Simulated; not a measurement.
The cost of calculations on C2H6Cl2Hf

C2H6Cl2Hf (SMILES [CH3][Hf]([CH3])([Cl])[Cl]) has 11 atoms, and is taken here as neutral and with spin multiplicity 1. A run at the CCSD(T)/def2-TZVPP level (286 basis functions) finished in 1.9 min, on 4 threads of an AMD EPYC 9R45 (Zen 5). Every run below took under five minutes.

Neighbour distances: Hf–Cl 2.34 Å, Hf–C 2.19 Å, C–H 1.10 Å. Single points, computed with an electronic-structure code. Settings: core potential. Each one ran with 4 threads of an AMD EPYC 9R45 (Zen 5).

Method     Basis                       Energy (hartree)  Correlation energy (hartree)  HOMO–LUMO gap (eV)  Dipole (D)  Wall time  Notes
LDA        def2-TZVPP (286 functions)  −1044.61056       –                             4.33                –           0.75 s
BLYP-D4    def2-TZVPP (286 functions)  −1048.41434       –                             4.46                –           1.1 s
B97M-V     def2-TZVPP (286 functions)  −1048.25438       –                             5.14                –           4.0 s
r²SCAN-D4  def2-TZVPP (286 functions)  −1048.39352       –                             5.03                1.57        2.4 s      also forces
BHLYP-D4   def2-TZVPP (286 functions)  −1048.33317       –                             9.03                –           1.7 s
HSE06-D4   def2-TZVPP (286 functions)  −1048.04361       –                             5.94                –           1.9 s
PBE0-D4    def2-TZVPP (286 functions)  −1048.06587       –                             6.73                –           1.7 s
B2PLYP     def2-TZVPP (286 functions)  −1048.03360       –                             –                   –           2.8 s      12 frozen orbitals
MP2        def2-QZVPP (515 functions)  −1047.14543       −1.16859                      –                   –           9.0 s      12 frozen orbitals
RPA@PBE    def2-TZVPP (286 functions)  −1047.59661       −1.71800                      –                   –           3.0 s      12 frozen orbitals
CCSD(T)    def2-TZVPP (286 functions)  −1047.10700       −1.16016                      –                   –           1.9 min    12 frozen orbitals

With matching settings and hardware, B2PLYP/def2-TZVPP took about 2.5 times as long as BLYP-D4/def2-TZVPP, RPA@PBE/def2-TZVPP about 2.7 times and CCSD(T)/def2-TZVPP about 110 times. No ratio to BLYP-D4/def2-TZVPP is drawn for r²SCAN-D4/def2-TZVPP or MP2/def2-QZVPP, since the runs differ in settings.

The CCSD(T)/def2-TZVPP run was launched with:
    dft run in.yaml --threads 4 --pin off --events-out ev --progress --plain --max-ram 11315MiB

Times are wall-clock times, each measured once on a shared host, where other jobs can slow it. The times of the program are those of a development build of December 2026. Unless noted, its times include a search for a lower state from other starts. The results hold for the settings shown, and need not be converged.
